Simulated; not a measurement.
# What r²SCAN and CCSD(T) cost for ZnBSiN

ZnBSiN has 4 atoms, and is taken here as neutral and with spin multiplicity 1. A run at the CCSD(T)/def2-TZVP level (147 basis functions) took 97 s, on 1 thread of an Arm Neoverse V2. Every run below took under five minutes.

Neighbour distances: Zn–B 2.02 Å, Si–N 1.72 Å, B–Si 1.96 Å, B–N 1.38 Å. Single points, computed with an electronic-structure code. Each run used 1 thread of an Arm Neoverse V2.
- r²SCAN-D4 (def2-SVP, 77 functions; no search from other starts): 2.5 s; energy −2147.89483 hartree, HOMO–LUMO gap 1.22 eV
- HF (STO-3G, 37 functions): 1.5 s; energy −2120.85619 hartree

No cost ratio is given, since the runs differ in settings.

Another geometry was used too. Neighbour distances: Zn–B 2.21 Å, Si–N 1.75 Å, B–Si 1.96 Å, B–N 1.33 Å. Single point, computed with an electronic-structure code. Settings: def2-TZVP (147 functions). CCSD(T) (12 frozen orbitals) took 97 s on 1 thread of an Arm Neoverse V2. Result: energy −2146.83820 hartree, correlation energy −1.02880 hartree.

The CCSD(T)/def2-TZVP run was launched with `dft run input.yaml --threads 1 --pin off --max-ram 2610MiB --events-out events.jsonl --progress --plain --runs-dir runs`.

Times are wall-clock times, each measured once on a shared host, where other jobs can slow it. The program was a development build of December 2026, and later builds may differ in speed. Unless noted, its times include a search for a lower state from other starts. Results belong to these settings; their convergence is not shown here.
